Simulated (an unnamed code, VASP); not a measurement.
# The cost of calculations on GaSi16

The system is a supercell of composition GaSi16. A relaxation of the atoms at the r²SCAN level (17 atoms, 2×2×2 k mesh) finished in 6.8 min in the unnamed code, on 4 threads of an Arm Neoverse V1.

Starting cell: 17 atoms, edges of 7.679 Å, angles of 60°, 18.84 Å³ per atom. Relaxation of the atoms, run with the unnamed code. Further output: fields on a grid. Settings: plane waves to 500 eV with PAW (an earlier set); a 2×2×2 k mesh; spin-polarised. r²SCAN took 6.8 min on 4 threads of an Arm Neoverse V1. Result: no gap, net moment 0.25 μB.

Starting cell: 17 atoms, edges of 7.679 Å, angles of 60°, 18.84 Å³ per atom. Its atoms' positions may differ from those above. Relaxation of the atoms, computed with VASP 6.6.1. Further output: populations. Settings: plane waves to 450 eV with PAW (Ga_d, Si); a 2×2×2 k mesh; spin-polarised; PBEsol. Result: no gap.

The r²SCAN run was launched with `dft run input.yaml --threads 4 --pin off --max-ram 10240MiB --backend cpu --events-out ev --progress --plain --runs-dir out`.

Each time is the wall time of a single run on a shared host, where other jobs can slow it. The unnamed code was a development build of December 2026, and later builds may differ in speed. The 2×2×2 mesh is coarse, and a denser one would cost more. The results hold for the settings shown, and need not be converged.
